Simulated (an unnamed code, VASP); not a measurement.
# How long does r²SCAN take for PtGaCl?

The system is a crystal of composition PtGaCl. A relaxation of the atoms at the r²SCAN level (12 atoms, 4×5×3 k mesh) took 15 min in the unnamed code, on 2 threads of an Arm Neoverse V2, building on an earlier run.

Starting cell: 12 atoms, space group Pnma, edges of 7.176, 4.424 and 7.586 Å, angles of 90°, 20.07 Å³ per atom. Relaxation of the atoms, run with the unnamed code. Further output: DOS, Bader charges, populations and fields on a grid. Settings: plane waves to 500 eV with PAW; a 4×5×3 k mesh; no spin polarisation; started from an earlier run. r²SCAN took 15 min on 2 threads of an Arm Neoverse V2. Result: gap 0.57 eV.

Another cell: 12 atoms, space group Pnma, edges of 6.848, 4.374 and 7.578 Å, angles of 90°, 18.91 Å³ per atom. Single point with forces and stress, run with VASP 6.6.1. Settings: plane waves to 500 eV with PAW (Cl, Ga_d, Pt); a 4×6×4 k mesh; no spin polarisation; PBE. Result: no gap, pressure 0.6 GPa, largest force 1.355 eV/Å.

The forces show that the atoms are well away from equilibrium.

The r²SCAN run was launched with `dft run input.yaml --threads 2 --pin off --max-ram 2560MiB --backend cpu --events-out ev --progress --plain --runs-dir out`.

Times are wall-clock times, each measured once on a host shared with other jobs, which makes it rough. The times of the unnamed code are those of a development build of December 2026. Gaps are read on the k mesh, which can miss the band edges. The results hold for the settings shown, and need not be converged.
